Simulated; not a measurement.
# CH5Cl2Si2: results and run times by method

CH5Cl2Si2 (SMILES C[SiH+][SiH](Cl)Cl) has 10 atoms, and is taken here with a charge of +1 and with spin multiplicity 1. A run at the r²SCAN-D4/def2-SVP level (111 basis functions) needed 1.1 s, on 2 threads of an Intel Xeon 6975P-C (Granite Rapids).

Neighbour distances include: Si–Cl 2.00 Å, Si–Si 2.39 Å, Si–C 1.88 Å, Si–H 1.46 to 1.47 Å. Single points, run with an electronic-structure code. Hardware for each run: 2 threads of an Intel Xeon 6975P-C (Granite Rapids).

| Method | Basis | Energy (hartree) | HOMO–LUMO gap (eV) | Wall time | Notes |
| --- | --- | --- | --- | --- | --- |
| r²SCAN-D4 | def2-SVP (111 functions) | −1539.65093 | 2.77 | 1.1 s | no search from other starts |
| HF | STO-3G (46 functions) | −1520.58726 | – | 0.16 s |  |

No ratio is drawn from the two times, since the runs differ in settings.

The r²SCAN-D4/def2-SVP run was launched with `dft run input.yaml --threads 2 --pin off --max-ram 4350MiB --events-out events.jsonl --progress --plain --runs-dir runs`.

Each time is the wall time of a single run on a shared host, where other jobs can slow it. The times of the program are those of a development build of December 2026. Unless noted, its times include a search for a lower state from other starts. Results belong to these settings; their convergence is not shown here.
